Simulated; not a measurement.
# CH3AlGaP at 2 levels of theory: results, times and hardware

CH3AlGaP has 7 atoms, and is taken here as neutral and with spin multiplicity 1. A run at the r²SCAN-D4/def2-SVP level (97 basis functions) finished in 6.9 s, on 1 thread of an AMD EPYC (Zen 3).

Neighbour distances include: Ga–C 2.18 Å, Al–P 2.68 Å, C–P 1.69 Å, Al–C 1.97 Å. Single points, run with an electronic-structure code. Each one ran with 1 thread of an AMD EPYC (Zen 3).
- r²SCAN-D4 (def2-SVP, 97 functions; no search from other starts): 6.9 s; energy −2547.93663 hartree
- HF (STO-3G, 44 functions): 6.3 s; energy −2515.78207 hartree

No ratio is drawn from the two times, since the runs differ in settings.

The r²SCAN-D4/def2-SVP run was launched with `dft run input.yaml --threads 1 --pin off --max-ram 2610MiB --events-out events.jsonl --progress --plain --runs-dir runs`.

Times are wall-clock times, each measured once on a host shared with other jobs, which makes it rough. The times of the program are those of a development build of December 2026. Unless noted, its times include a search for a lower state from other starts. The results hold for the settings shown, and need not be converged.
